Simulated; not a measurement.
# Timings for AlB2NH4O: LDA, CCSD(T) and more

AlB2NH4O (SMILES N[B]1[AlH][B]1O) has 9 atoms, and is taken here as neutral and with spin multiplicity 1. A run at the CCSD(T)/def2-TZVPP level (222 basis functions) needed 74 s, on 2 threads of an Intel Xeon Platinum 8488C (Sapphire Rapids).

Neighbour distances include: Al–B 2.02 to 2.03 Å, B–O 1.33 Å, B–N 1.37 Å, B–B 1.89 Å. Single points, run with an electronic-structure code. Hardware for each run: 2 threads of an Intel Xeon Platinum 8488C (Sapphire Rapids).

| Method | Basis | Energy (hartree) | Correlation energy (hartree) | HOMO–LUMO gap (eV) | Dipole (D) | Wall time | Notes |
| --- | --- | --- | --- | --- | --- | --- | --- |
| LDA | def2-TZVPP (222 functions) | −421.96921 | – | 1.70 | – | 1.4 s |  |
| BLYP-D4 | def2-TZVPP (222 functions) | −424.53787 | – | 1.81 | – | 2.3 s |  |
| B97M-V | def2-TZVPP (222 functions) | −424.50739 | – | 2.05 | – | 6.5 s |  |
| r²SCAN-D4 | def2-TZVPP (222 functions) | −424.44362 | – | 1.99 | 3.22 | 4.2 s | also forces |
| BHLYP-D4 | def2-TZVPP (222 functions) | −424.47438 | – | 5.16 | – | 2.9 s |  |
| HSE06-D4 | def2-TZVPP (222 functions) | −424.22778 | – | 2.68 | – | 3.2 s |  |
| PBE0-D4 | def2-TZVPP (222 functions) | −424.24347 | – | 3.45 | – | 2.9 s |  |
| B2PLYP | def2-TZVPP (222 functions) | −424.30550 | – | – | – | 6.5 s | 9 frozen orbitals |
| MP2 | def2-QZVPP (418 functions) | −423.75286 | −0.77225 | – | – | 26 s | 9 frozen orbitals |
| RPA@PBE | def2-TZVPP (222 functions) | −424.10184 | −1.19519 | – | – | 6.5 s | 9 frozen orbitals |
| CCSD(T) | def2-TZVPP (222 functions) | −423.75463 | −0.78908 | – | – | 74 s | 9 frozen orbitals |

On like hardware and at like settings, B2PLYP/def2-TZVPP took about 4.7 times as long as LDA/def2-TZVPP, RPA@PBE/def2-TZVPP about 4.7 times and CCSD(T)/def2-TZVPP about 53 times. No ratio to LDA/def2-TZVPP is drawn for r²SCAN-D4/def2-TZVPP or MP2/def2-QZVPP, since the runs differ in settings.

The CCSD(T)/def2-TZVPP run was launched with `dft run in.yaml --threads 2 --pin off --events-out ev --progress --plain --max-ram 4352MiB`.

Times are wall-clock times, each measured once on a host shared with other jobs, which makes it rough. The times of the program are those of a development build of December 2026. Unless noted, its times include a search for a lower state from other starts. Results belong to these settings; their convergence is not shown here.
